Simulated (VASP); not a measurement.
# The cost of calculations on HoTe

The system is a crystal of composition HoTe. A run at the r²SCAN level (2 atoms, 5×5×5 k mesh) finished in 11 min in VASP, with 1 MPI rank on an Intel Xeon.

Cell: 2 atoms, space group P-6m2, edges of 4.089, 4.089 and 3.991 Å, angles of 90°, 90° and 120°, 28.90 Å³ per atom. Single points with forces and stress, run with VASP 6.6.1.
- LDA+U (plane waves to 600 eV with PAW (Ho, Te); 5×5×5 mesh; U = 1 eV on Ho; no spin polarisation; also fields on a grid): 53 s with 1 MPI rank on an Intel Xeon Platinum 8481C (Sapphire Rapids); no gap, pressure 0.5 GPa
- PBE (plane waves to 600 eV with PAW (Ho, Te); 8×8×7 mesh; spin-polarised; also populations and fields on a grid): 6.4 min with 1 MPI rank on an AMD EPYC (Zen 5); no gap, pressure 4.4 GPa, net moment 3.67 μB
- r²SCAN (plane waves to 800 eV with PAW (Ho, Te); 5×5×5 mesh; spin-polarised; also populations): 11 min with 1 MPI rank on an Intel Xeon; no gap, pressure 3.0 GPa, net moment 3.50 μB

No ratio to PBE is drawn for r²SCAN, since the runs differ in hardware and settings. The time of r²SCAN includes a first step with PBE, which took 2.0 min.

Each step of the r²SCAN run was launched with `mpirun -np 1 vasp_std > vasp.out`.

Each time is the wall time of a single run on a host shared with other jobs, which makes it rough. Some runs may not have reached the lowest state. The results hold for the settings shown, and need not be converged.
